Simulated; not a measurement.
Timings for SnSi2H4Cl: HF and r²SCAN

SnSi2H4Cl has 8 atoms, and is taken here as neutral and with spin multiplicity 2. A run at the r²SCAN-D4/def2-SVP level (100 basis functions) finished in 5.4 s, on 2 threads of an Arm Neoverse V2. Every run below took under ten seconds.

Neighbour distances: Sn–Cl 2.65 Å, Sn–Si 2.59 to 2.63 Å, Si–Cl 2.33 Å, Si–H 1.47 to 1.48 Å. Single points, computed with an electronic-structure code. Settings: unrestricted. Hardware for each run: 2 threads of an Arm Neoverse V2.

Method     Basis                     Energy (hartree)  Wall time  Notes
r²SCAN-D4  def2-SVP (100 functions)  −1255.54905       5.4 s      no search from other starts; core potential
HF         STO-3G (58 functions)     −6991.41145       1.8 s

No ratio is drawn from the two times, since the runs differ in settings.

The r²SCAN-D4/def2-SVP run was launched with:
    dft run input.yaml --threads 2 --pin off --max-ram 4350MiB --events-out events.jsonl --progress --plain --runs-dir runs

Times are wall-clock times, each measured once on a host shared with other jobs, which makes it rough. The times of the program are those of a development build of December 2026. Unless noted, its times include a search for a lower state from other starts. The results hold for the settings shown, and need not be converged.
